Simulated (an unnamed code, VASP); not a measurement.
PbF2 at 8 levels of theory: results, times and hardware

The system is a crystal of composition PbF2. A run at the G₀W₀@PBE level (3 atoms, 4×4×4 k mesh) needed 13 s in the unnamed code, on one NVIDIA H100 GPU and 2 threads of an AMD EPYC 7R13 (Zen 3).

Cell: 3 atoms, space group Fm-3m, edges of 4.191 Å, angles of 60°, 17.35 Å³ per atom. Single points, run with the unnamed code. Settings: no spin polarisation.

Method      Basis        k mesh  Gap (eV)  Pressure (GPa)  Wall time  Hardware                                                Notes
PBE         PAW, 420 eV  4×4×4   4.42      2.7             0.66 s     1 thread, Arm Neoverse V2                               also forces and stress
r²SCAN      PAW, 500 eV  6×6×6   4.96      −0.2            2.6 s      1 thread, Arm Neoverse V2                               also forces and stress
HF          PAW, 420 eV  4×4×4   12.63     4.7             1.9 min    2 threads, Intel Xeon Platinum 8375C (Ice Lake)         also forces, stress and bands on a path
B3LYP       PAW, 420 eV  4×4×4   6.14      2.8             56 s       2 threads, Intel Xeon 6975P-C (Granite Rapids)          also forces, stress and bands on a path
HSE06       PAW, 420 eV  4×4×4   5.73      0.9             98 s       2 threads, Intel Xeon Platinum 8488C (Sapphire Rapids)  also forces, stress and bands on a path
PBE0        PAW, 420 eV  4×4×4   6.45      0.8             50 s       2 threads, Intel Xeon 6975P-C (Granite Rapids)          also forces, stress and bands on a path
PBE0        PAW, 420 eV  6×6×6   6.49      0.8             28 s       1 × NVIDIA H100 + 2 threads, AMD EPYC 7R13 (Zen 3)      also forces, stress and bands on a path
G₀W₀@HSE06  PAW, 420 eV  4×4×4   7.00      –               16 s       1 × NVIDIA H100 + 2 threads, AMD EPYC 7R13 (Zen 3)      155 empty bands; screening to 120 eV; contour deformation
G₀W₀@PBE    PAW, 420 eV  4×4×4   6.48      –               13 s       1 × NVIDIA H100 + 2 threads, AMD EPYC 7R13 (Zen 3)      385 empty bands; screening to 220 eV; contour deformation

No ratio to PBE is drawn for the higher levels, since the runs differ in hardware or settings. From PBE to B3LYP the gap goes from 4.42 to 6.14 eV. The 7.00 eV of G₀W₀@HSE06 is a quasiparticle gap; its starting point has 5.73 eV.

The starting cell is the same as above. Relaxations of cell and atoms, run with VASP 6.6.1. Settings: plane waves to 600 eV with PAW (F, Pb_d); an 8×8×8 k mesh; no spin polarisation.

Method  Relaxed volume (Å³/atom)  Gap (eV)
PBE     17.95                     4.42
r²SCAN  17.27                     4.93

The cell relaxes to 17.27 Å³ per atom with r²SCAN, against 17.95 with PBE.

Starting cell: 3 atoms, space group Fm-3m, edges of 4.187 Å, angles of 60°, 17.30 Å³ per atom. Relaxation of cell and atoms, computed with the unnamed code. Settings: plane waves to 420 eV with PAW; a 4×4×4 k mesh; no spin polarisation. HSE06 took 73 s on 4 threads of an Intel Xeon at 2.5 GHz (Skylake/Cascade Lake). Result: relaxed volume 17.58 Å³/atom, gap 5.74 eV.

The HSE06 (relaxation) run was launched with:
    dft run input.yaml --threads 4 --pin off --max-ram 7372MiB --backend cpu --events-out ev --progress --plain --runs-dir out

Each time is the wall time of a single run on a host shared with other jobs, which makes it rough. Other jobs may have used the GPU too. The times of the unnamed code are those of a development build of December 2026. Gaps are read on the k mesh, which can miss the band edges. Results belong to these settings; their convergence is not shown here.
